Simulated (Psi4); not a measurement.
# CH3FMg at 3 levels of theory: results, times and hardware

CH3FMg has 6 atoms, and is taken here with a charge of −1 and with spin multiplicity 2. A run at the CCSD/def2-SVPD level (88 basis functions) finished in 51 s in Psi4, on 1 thread of an AMD EPYC 9R45 (Zen 5). Every run below took under five minutes.

Neighbour distances: Mg–F 1.72 Å, Mg–C 2.03 Å, C–H 1.09 Å. Single points, run with Psi4 1.11. Settings: def2-SVPD (88 functions); unrestricted.

| Method | Energy (hartree) | Correlation energy (hartree) | Wall time | Hardware | Notes |
| --- | --- | --- | --- | --- | --- |
| ωB97M-V | −339.64033 | – | 3.8 min | 1 thread, Intel Xeon Platinum 8259CL (Cascade Lake) |  |
| B2PLYP | −339.48138 | – | 36 s | 1 thread, Intel Xeon Platinum 8259CL (Cascade Lake) | 3 frozen orbitals; density fitting for correlation |
| CCSD | −338.94988 | −0.43425 | 51 s | 1 thread, AMD EPYC 9R45 (Zen 5) | 3 frozen orbitals |

No ratio to ωB97M-V is drawn for B2PLYP or CCSD, since the runs differ in hardware or settings. The highest filled level lies above zero in at least one run, where the extra charge is then held only by the finite basis.

The CCSD run was launched with `python run_ase.py`.

Times are wall-clock times, each measured once on a host shared with other jobs, which makes it rough. Results belong to these settings; their convergence is not shown here.
